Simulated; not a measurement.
# EuCu5: results and run times by method

The system is a crystal of composition EuCu5. A relaxation of cell and atoms at the r²SCAN level (6 atoms, 9×9×10 k mesh) needed 5.5 min, on 4 threads of an Arm Neoverse V1.

Starting cell: 6 atoms, space group P6/mmm, edges of 5.131, 5.131 and 4.112 Å, angles of 90°, 90° and 120°, 15.63 Å³ per atom. Relaxations of cell and atoms, computed with an electronic-structure code. Further output: populations. Settings: a 9×9×10 k mesh; spin-polarised.

| Method | Basis | Relaxed volume (Å³/atom) | Gap (eV) | Net moment (μB) | Wall time | Hardware |
| --- | --- | --- | --- | --- | --- | --- |
| PBE | PAW, 420 eV | 15.69 | none | 7.12 | 8.3 min | 1 thread, Arm Neoverse V2 |
| r²SCAN | PAW, 500 eV | 15.15 | none | 7.24 | 5.5 min | 4 threads, Arm Neoverse V1 |

No cost ratio is given, since the runs differ in hardware and settings.

The r²SCAN run was launched with `dft run input.yaml --threads 4 --pin off --max-ram 8192MiB --backend cpu --events-out ev --progress --plain --runs-dir out`.

Each time is the wall time of a single run on a shared host, where other jobs can slow it. The program was a development build of December 2026, and later builds may differ in speed. With spin, its times can include a search for a lower state. Some runs may not have reached the lowest state. The results hold for the settings shown, and need not be converged.
